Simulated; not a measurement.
The cost of calculations on CH5AlBF

CH5AlBF (SMILES C[BH2-][Al+][F]) has 9 atoms, and is taken here as neutral and with spin multiplicity 1. A run at the CCSD(T)/def2-TZVP level (160 basis functions) needed 23 s, on 2 threads of an Arm Neoverse V2. Every run below took under a minute.

Neighbour distances include: Al–F 1.66 Å, Al–B 2.06 Å, B–C 1.63 Å, C–H 1.09 Å. Single points, computed with an electronic-structure code. Each one ran with 2 threads of an Arm Neoverse V2.

Method     Basis                    Energy (hartree)  Wall time  Notes
r²SCAN-D4  def2-SVP (85 functions)  −407.95132        1.2 s      no search from other starts
HF         STO-3G (29 functions)    −401.76241        0.10 s

No ratio is drawn from the two times, since the runs differ in settings.

Another geometry was used too. Neighbour distances include: Al–F 1.68 Å, Al–B 2.13 Å, B–C 1.57 Å, C–H 1.10 Å. Single point, computed with an electronic-structure code. Settings: def2-TZVP (160 functions). CCSD(T) (8 frozen orbitals) took 23 s on 2 threads of an Arm Neoverse V2. Result: energy −407.59758 hartree, correlation energy −0.67143 hartree.

The CCSD(T)/def2-TZVP run was launched with:
    dft run input.yaml --threads 2 --pin off --max-ram 4350MiB --events-out events.jsonl --progress --plain --runs-dir runs

Each time is the wall time of a single run on a shared host, where other jobs can slow it. The times of the program are those of a development build of December 2026. Unless noted, its times include a search for a lower state from other starts. Results belong to these settings; their convergence is not shown here.
